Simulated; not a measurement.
What PBE and CCSD(T) cost for B2Sb3

B2Sb3 has 5 atoms, and is taken here with a charge of −1 and with spin multiplicity 3, which need not be its ground state. A run at the CCSD(T)/def2-SVPD level (136 basis functions) took 3.1 min, on 4 threads of an Arm Neoverse V2, building on an earlier run. Every run below took under five minutes.

Neighbour distances: Sb–Sb 2.91 Å, B–Sb 2.23 to 2.28 Å, B–B 1.84 Å. Single points, run with an electronic-structure code. Settings: unrestricted; no search from other starts. Hardware for each run: 4 threads of an Arm Neoverse V2.

Method      Basis                       Energy (hartree)  Correlation energy (hartree)  Wall time  Notes
PBE-D4      def2-TZVPD (242 functions)  −770.44104        –                             6.5 s      core potential; started from an earlier run
r²SCAN-D4   def2-TZVPD (242 functions)  −770.76961        –                             17 s       core potential; started from an earlier run
HF          STO-3G (91 functions)       −18802.68607      –                             6.5 s
HSE06-D4    def2-TZVPD (242 functions)  −770.46474        –                             13 s       core potential; started from an earlier run
PBE0-D4     def2-TZVPD (242 functions)  −770.47250        –                             13 s       core potential; started from an earlier run
r²SCANh-D4  def2-TZVPD (242 functions)  −770.73018        –                             24 s       core potential; started from an earlier run
MP2         def2-TZVPD (242 functions)  −768.38901        −1.24377                      18 s       14 frozen orbitals; core potential; started from an earlier run
CCSD(T)     def2-SVPD (136 functions)   −767.66145        −0.59007                      3.1 min    14 frozen orbitals; core potential; started from an earlier run

No ratio to PBE-D4/def2-TZVPD is drawn for the higher levels, because of different settings or a start from an earlier run. The highest filled level lies above zero in at least one run, where the extra charge is then held only by the finite basis. ⟨S²⟩ of the unrestricted determinant reaches 2.38, against 2.00 for a pure spin state.

The CCSD(T)/def2-SVPD run was launched with:
    dft run in.yaml --threads 4 --pin off --events-out ev --progress --plain --max-ram 4787MiB

Each time is the wall time of a single run on a host shared with other jobs, which makes it rough. The times of the program are those of a development build of December 2026. Results belong to these settings; their convergence is not shown here.
